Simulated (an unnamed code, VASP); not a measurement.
# Ba2YCu3O7: results and run times by method

The system is a crystal of composition Ba2YCu3O7. A relaxation of cell and atoms at the r²SCAN level (13 atoms, 7×6×2 k mesh) finished in 3.6 min in the unnamed code, on 2 threads of an Intel Xeon 6975P-C (Granite Rapids), building on an earlier run.

Starting cell: 13 atoms, space group Pmmm, edges of 3.783, 3.851 and 11.541 Å, angles of 90°, 12.93 Å³ per atom. Relaxation of cell and atoms, run with the unnamed code. Further output: DOS, populations and fields on a grid. Settings: plane waves to 500 eV with PAW; a 7×6×2 k mesh; no spin polarisation; started from an earlier run. r²SCAN took 3.6 min on 2 threads of an Intel Xeon 6975P-C (Granite Rapids). Result: relaxed volume 13.22 Å³/atom, no gap.

Another cell: 13 atoms, space group Pmmm, edges of 3.843, 3.910 and 11.737 Å, angles of 90°, 13.57 Å³ per atom. Single point with forces, stress and populations, computed with VASP 6.6.1. Settings: plane waves to 600 eV with PAW (Ba_sv, Cu, O, Y_sv); a 5×5×2 k mesh; spin-polarised; PBE+U (U = 4.35 eV on Cu) with 1 MPI rank on an Intel Xeon Platinum 8488C (Sapphire Rapids). Result: no gap, pressure 0.6 GPa, largest force 0.238 eV/Å, net moment 0.40 μB.

A busy host probably lengthened the run of PBE+U.

The r²SCAN run was launched with `dft run input.yaml --threads 2 --pin off --max-ram 3584MiB --backend cpu --events-out ev --progress --plain --runs-dir out`.

Each time is the wall time of a single run on a host shared with other jobs, which makes it rough. The times of the unnamed code are those of a development build of December 2026. Results belong to these settings; their convergence is not shown here.
